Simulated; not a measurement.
# Timings for LiMgN2H2Br: HF and r²SCAN

LiMgN2H2Br has 7 atoms, and is taken here as neutral and with spin multiplicity 1. A run at the r²SCAN-D4/def2-SVP level (97 basis functions) needed 4.5 s, on 1 thread of an Arm Neoverse V1.

Neighbour distances include: Mg–Br 2.46 Å, Li–Br 2.36 Å, Mg–N 2.11 Å, Li–Mg 3.05 Å. Single points, computed with an electronic-structure code. Each run used 1 thread of an Arm Neoverse V1.
- r²SCAN-D4 (def2-SVP, 97 functions; no search from other starts): 4.5 s; energy −2891.95405 hartree
- HF (STO-3G, 44 functions): 0.32 s; energy −2857.90647 hartree

No ratio is drawn from the two times, since the runs differ in settings.

The r²SCAN-D4/def2-SVP run was launched with `dft run input.yaml --threads 1 --pin off --max-ram 2610MiB --events-out events.jsonl --progress --plain --runs-dir runs`.

Each time is the wall time of a single run on a host shared with other jobs, which makes it rough. The program was a development build of December 2026, and later builds may differ in speed. Unless noted, its times include a search for a lower state from other starts. Results belong to these settings; their convergence is not shown here.
